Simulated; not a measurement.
# P6: results and run times by method

P6 has 6 atoms, and is taken here with a charge of +1 and with spin multiplicity 2. A run at the CCSD(T)/def2-SVP level (108 basis functions) took 15 s, on 4 threads of an Arm Neoverse V1, building on an earlier run. Every run below took under a minute.

Neighbour distances: P–P 2.07 to 2.25 Å. Single points, run with an electronic-structure code. Settings: unrestricted; no search from other starts; started from an earlier run. Each run used 4 threads of an Arm Neoverse V1.

| Method | Basis | Energy (hartree) | Correlation energy (hartree) | Wall time | Notes |
| --- | --- | --- | --- | --- | --- |
| PBE-D4 | def2-TZVP (222 functions) | −2047.04827 | – | 5.0 s | also forces |
| r²SCAN-D4 | def2-TZVP (222 functions) | −2047.79557 | – | 12 s |  |
| LC-ωPBE | def2-TZVP (222 functions) | −2047.24104 | – | 17 s |  |
| PBE0-D4 | def2-TZVP (222 functions) | −2047.18867 | – | 12 s |  |
| r²SCAN0-D4 | def2-TZVP (222 functions) | −2047.75354 | – | 46 s |  |
| PBE-QIDH | def2-TZVP (222 functions) | −2046.63784 | – | 20 s | 30 frozen orbitals |
| MP2 | def2-TZVP (222 functions) | −2045.04637 | −0.82016 | 11 s | 30 frozen orbitals |
| CCSD(T) | def2-SVP (108 functions) | −2044.25234 | −0.75607 | 15 s | 30 frozen orbitals |

No ratio to PBE-D4/def2-TZVP is drawn for the higher levels, since the runs differ in settings. ⟨S²⟩ of the unrestricted determinant reaches 1.18, against 0.75 for a pure spin state. The T1 diagnostic reaches 0.054, so coupled cluster is less dependable here than usual.

The CCSD(T)/def2-SVP run was launched with `dft run in.yaml --threads 4 --pin off --events-out ev --progress --plain --max-ram 4787MiB`.

Each time is the wall time of a single run on a shared host, where other jobs can slow it. The program was a development build of December 2026, and later builds may differ in speed. Results belong to these settings; their convergence is not shown here.
